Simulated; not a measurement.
# What PBE and PBE0 cost for C6H5FNO

C6H5FNO (SMILES Fc1ccccc1.N#[O+]) has 14 atoms, and is taken here with a charge of +1 and with spin multiplicity 1. A geometry optimisation at the PBE0-D4/def2-TZVP level (309 basis functions) needed 2.9 min, on 4 threads of an AMD EPYC 7R43 (Zen 3). Every run below took under five minutes.

Neighbour distances at the start: C–F 1.32 Å, N–O 1.12 Å, C–C 1.40 to 1.42 Å, C–H 1.10 Å. No bond of normal length joins C6H5F and NO, which come within 2.46 Å. Geometry optimisations, run with an electronic-structure code.
- PBE-D4 (def2-SVP, 151 functions): 8.3 s on 4 threads of an Intel Xeon at 2.7 GHz; energy −460.26490 hartree
- HF (6-31G*, 145 functions): 94 s on 4 threads of an Intel Xeon at 2.7 GHz; energy −458.49918 hartree
- PBE0-D4 (def2-TZVP, 309 functions): 2.9 min on 4 threads of an AMD EPYC 7R43 (Zen 3); energy −460.77503 hartree

No ratio to PBE-D4/def2-SVP is drawn for PBE0-D4/def2-TZVP, since the runs differ in hardware and settings.

The PBE0-D4/def2-TZVP run was launched with `dft run input.yaml --threads 4 --pin off --max-ram 10240MiB --backend cpu --events-out ev --progress --plain --runs-dir out`.

Each time is the wall time of a single run on a shared host, where other jobs can slow it. The times of the program are those of a development build of December 2026. Unless noted, its times include a search for a lower state from other starts. The results hold for the settings shown, and need not be converged.
